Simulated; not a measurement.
# How long does HSE06 take for AlSi47C48?

The system is a supercell of composition AlSi47C48 with a charge of −2 per cell. A run at the HSE06 level (96 atoms, 1×1×1 shifted k mesh) needed 28 s, on one NVIDIA GB200 GPU and 8 threads of an Arm Neoverse V2. Every run below took under a minute.

Cell: 96 atoms, edges of 9.234, 10.663 and 10.076 Å, angles of 90°, 10.33 Å³ per atom. Single point with forces, populations and analysis of states, computed with an electronic-structure code. Settings: plane waves to 420 eV with PAW; a 1×1×1 shifted k mesh; spin-polarised; symmetry off. HSE06 took 28 s on one NVIDIA GB200 GPU and 8 threads of an Arm Neoverse V2. Result: largest force 0.048 eV/Å.

At one k point in this cell, the results of HSE06 may be off.

Starting cell: 96 atoms, edges of 9.234, 10.663 and 10.076 Å, angles of 90°, 10.33 Å³ per atom. Its atoms' positions may differ from those above. Relaxation of the atoms, computed with an electronic-structure code. Further output: populations. Settings: plane waves to 420 eV with PAW; a 1×1×1 shifted k mesh; spin-polarised; symmetry off. PBEsol took 4.1 s on one NVIDIA GB200 GPU and 8 threads of an Arm Neoverse V2. Result: gap 0.07 eV, net moment 0.95 μB.

The HSE06 run was launched with `dft run in.yaml --threads 8 --pin off --max-ram 118750MiB --runs-dir r --events-out ev --progress --plain --backend cuda --devices 0, --max-vram 170GiB`.

Each time is the wall time of a single run on a shared host, where other jobs can slow it. Other jobs may have used the GPU too. The times of the program are those of a development build of December 2026. With spin, its times can include a search for a lower state. Gaps lie between the cell's highest filled and lowest empty level on the k mesh. The results hold for the settings shown, and need not be converged.
